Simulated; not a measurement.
What PBEsol and HSE06 cost for Mg13Zn3Te16

The system is a periodic cell of composition Mg13Zn3Te16. A run at the HSE06 level (64 atoms, 1×1×1 k mesh) took 56 s, on one NVIDIA GB300 GPU and 8 threads of an Arm Neoverse V2. Every run below took under a minute.

Cell: 64 atoms, space group P1, edges of 12.737 Å, angles of 90°, 32.29 Å³ per atom. Single point with forces, populations and analysis of states, computed with an electronic-structure code. Settings: plane waves to 420 eV with PAW; a 1×1×1 k mesh; no spin polarisation. HSE06 took 56 s on one NVIDIA GB300 GPU and 8 threads of an Arm Neoverse V2. Result: gap 2.98 eV, largest force 0.173 eV/Å.

Starting cell: 64 atoms, space group P1, edges of 12.736 Å, angles of 90°, 32.28 Å³ per atom. Relaxation of the atoms and part of the cell, computed with an electronic-structure code. Further output: populations. Settings: plane waves to 420 eV with PAW; a 1×1×1 shifted k mesh; no spin polarisation; symmetry off. PBEsol took 12 s on one NVIDIA GB300 GPU and 8 threads of an Arm Neoverse V2. Result: relaxed volume 32.29 Å³/atom, gap 2.69 eV.

The HSE06 run was launched with:
    dft run in.yaml --threads 8 --pin off --max-ram 118750MiB --runs-dir r --events-out ev --progress --plain --backend cuda --devices 0,

Each time is the wall time of a single run on a host shared with other jobs, which makes it rough. Other jobs may have used the GPU too. The program was a development build of December 2026, and later builds may differ in speed. Gaps are read on the k mesh, which can miss the band edges. The results hold for the settings shown, and need not be converged.
